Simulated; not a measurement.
Timings for C2H7BN2: PBE, CCSD(T) and more

C2H7BN2 (SMILES BCC(=N)N) has 12 atoms, and is taken here as neutral and with spin multiplicity 1. A run at the CCSD(T)/def2-TZVPP level (253 basis functions) finished in 2.2 min, on 4 threads of an Arm Neoverse V1.

Neighbour distances include: C–N 1.27 to 1.38 Å, C–C 1.50 Å, B–C 1.55 Å, N–H 1.01 to 1.02 Å. Single points, computed with an electronic-structure code. Each one ran with 4 threads of an Arm Neoverse V1.

Method     Basis                       Energy (hartree)  Correlation energy (hartree)  HOMO–LUMO gap (eV)  Dipole (D)  Wall time  Notes
PBE-D4     def2-TZVPP (253 functions)  −214.55900        –                             3.14                2.81        2.3 s      also forces
r²SCAN-D4  def2-TZVPP (253 functions)  −214.70912        –                             3.80                2.89        4.2 s      also forces
B3LYP-D4   def2-TZVPP (253 functions)  −214.86126        –                             4.99                2.90        4.0 s      also forces
PBE0-D4    def2-TZVPP (253 functions)  −214.58076        –                             5.46                –           2.4 s
ωB97X-V    def2-TZVPP (253 functions)  −214.77289        –                             10.04               –           6.5 s
B2PLYP     def2-TZVPP (253 functions)  −214.64893        –                             –                   –           4.9 s      5 frozen orbitals
MP2        def2-QZVPP (495 functions)  −214.36852        −0.90223                      –                   –           21 s       5 frozen orbitals
CCSD(T)    def2-TZVPP (253 functions)  −214.37748        −0.92134                      –                   –           2.2 min    5 frozen orbitals

On like hardware and at like settings, r²SCAN-D4/def2-TZVPP took about 1.8 times as long as PBE-D4/def2-TZVPP, and B3LYP-D4/def2-TZVPP about 1.7 times. No ratio to PBE-D4/def2-TZVPP is drawn for the other higher levels, since the runs differ in settings.

The CCSD(T)/def2-TZVPP run was launched with:
    dft run in.yaml --threads 4 --pin off --events-out ev --progress --plain --max-ram 10444MiB

Each time is the wall time of a single run on a host shared with other jobs, which makes it rough. The times of the program are those of a development build of December 2026. Unless noted, its times include a search for a lower state from other starts. Results belong to these settings; their convergence is not shown here.
